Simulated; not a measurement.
# The cost of calculations on BSi2H6F

BSi2H6F (SMILES FB[SiH2][SiH3]) has 10 atoms, and is taken here as neutral and with spin multiplicity 3, which need not be its ground state. A run at the PBE0/def2-TZVPD level (217 basis functions) took 20 s, on 1 thread of an Arm Neoverse V2. Every run below took under a minute.

Neighbour distances include: Si–Si 2.36 Å, B–Si 2.04 Å, B–F 1.33 Å, Si–H 1.49 Å. Single point, run with an electronic-structure code. Settings: def2-TZVPD (217 functions); unrestricted. PBE0 took 20 s on 1 thread of an Arm Neoverse V2. Result: energy −706.86207 hartree.

Another geometry was used too. Neighbour distances include: Si–Si 2.33 Å, B–Si 1.96 Å, B–F 1.32 Å, Si–H 1.46 to 1.47 Å. Single point, run with an electronic-structure code. Settings: def2-SVP (94 functions); unrestricted; no search from other starts. r²SCAN-D4 took 6.3 s on 1 thread of an Arm Neoverse V2. Result: energy −706.76743 hartree.

The PBE0/def2-TZVPD run was launched with `dft run input.yaml --threads 1 --pin off --max-ram 2610MiB --events-out events.jsonl --progress --plain --runs-dir runs`.

Each time is the wall time of a single run on a host shared with other jobs, which makes it rough. The times of the program are those of a development build of December 2026. Unless noted, its times include a search for a lower state from other starts. The results hold for the settings shown, and need not be converged.
